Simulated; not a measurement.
# Timings for C8H21N3Si: PBE, MP2 and more

C8H21N3Si has 33 atoms, and is taken here as neutral and with spin multiplicity 1. A run at the MP2/def2-SVP level (277 basis functions) needed 15 s, on 4 threads of an Arm Neoverse V1, building on an earlier run. Every run below took under a minute.

Neighbour distances include: Si–N 1.75 Å, Si–C 1.88 Å, C–N 1.45 Å, C–C 1.35 Å. Single points, run with an electronic-structure code. Settings: no search from other starts. Hardware for each run: 4 threads of an Arm Neoverse V1.

| Method | Basis | Energy (hartree) | Correlation energy (hartree) | HOMO–LUMO gap (eV) | Wall time | Notes |
| --- | --- | --- | --- | --- | --- | --- |
| PBE-D4 | def2-TZVP (504 functions) | −770.69507 | – | 3.44 | 14 s | started from an earlier run |
| r²SCAN-D4 | def2-TZVP (504 functions) | −771.15162 | – | 3.85 | 27 s | started from an earlier run |
| HF | 6-31G (154 functions) | −767.19103 | – | 13.08 | 2.7 s |  |
| B3LYP-D4 | def2-TZVP (504 functions) | −771.55141 | – | 5.30 | 32 s | started from an earlier run |
| PBE0-D4 | def2-TZVP (504 functions) | −770.78229 | – | 5.71 | 33 s | started from an earlier run |
| MP2 | def2-SVP (277 functions) | −768.77237 | −1.74040 | – | 15 s | 16 frozen orbitals; started from an earlier run |

No ratio to PBE-D4/def2-TZVP is drawn for the higher levels, because of different settings or a start from an earlier run.

The MP2/def2-SVP run was launched with `dft run in.yaml --threads 4 --pin off --events-out ev --progress --plain --max-ram 6963MiB`.

Each time is the wall time of a single run on a shared host, where other jobs can slow it. The times of the program are those of a development build of December 2026. The results hold for the settings shown, and need not be converged.
